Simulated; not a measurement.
# BGeSiF at 2 levels of theory: results, times and hardware

BGeSiF (SMILES FB=[Si]=[Ge]) has 4 atoms, and is taken here as neutral and with spin multiplicity 1. A run at the r²SCAN-D4/def2-SVP level (78 basis functions) needed 4.5 s, on 1 thread of an Intel Xeon at 2.5 GHz (Skylake/Cascade Lake). Every run below took under a minute.

Neighbour distances: Ge–Si 2.18 Å, B–Si 1.80 Å, B–F 1.31 Å. Single points, computed with an electronic-structure code. Each one ran with 1 thread of an Intel Xeon at 2.5 GHz (Skylake/Cascade Lake).

| Method | Basis | Energy (hartree) | HOMO–LUMO gap (eV) | Wall time | Notes |
| --- | --- | --- | --- | --- | --- |
| r²SCAN-D4 | def2-SVP (78 functions) | −2490.59502 | 1.91 | 4.5 s | no search from other starts |
| HF | STO-3G (37 functions) | −2459.57009 | – | 12 s |  |

No ratio is drawn from the two times, since the runs differ in settings. A busy host probably lengthened the runs of r²SCAN-D4/def2-SVP and HF/STO-3G.

The r²SCAN-D4/def2-SVP run was launched with `dft run input.yaml --threads 1 --pin off --max-ram 2610MiB --events-out events.jsonl --progress --plain --runs-dir runs`.

Each time is the wall time of a single run on a shared host, where other jobs can slow it. The program was a development build of December 2026, and later builds may differ in speed. Unless noted, its times include a search for a lower state from other starts. The results hold for the settings shown, and need not be converged.
